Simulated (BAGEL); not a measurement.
How long does B3LYP take for GeHSBr?

GeHSBr (SMILES [SH][Ge][Br]) has 4 atoms, and is taken here as neutral and with spin multiplicity 1. A run at the B3LYP/def2-SVPD level (114 basis functions) took 9.3 s in BAGEL, on 1 thread of an Arm Neoverse V2. Every run below took under ten seconds.

Neighbour distances: Ge–Br 2.36 Å, Ge–S 2.24 Å, S–H 1.34 Å. Single points, run with BAGEL 1.2.2. Settings: def2-SVPD (114 functions); density fitting with qzvpp-jkfit. Hardware for each run: 1 thread of an Arm Neoverse V2.

Method  Energy (hartree)  HOMO–LUMO gap (eV)  Dipole (D)  Wall time
HF      −5045.27271       9.96                1.03        4.2 s
B3LYP   −5049.42745       4.34                1.00        9.3 s
PBE0    −5048.63809       4.72                0.92        9.6 s

On like hardware and at like settings, PBE0 took about 2.3 times as long as HF.

The B3LYP run was launched with:
    BAGEL_NUM_THREADS=1 BAGEL input.json > input.out

Each time is the wall time of a single run on a shared host, where other jobs can slow it. Results belong to these settings; their convergence is not shown here.
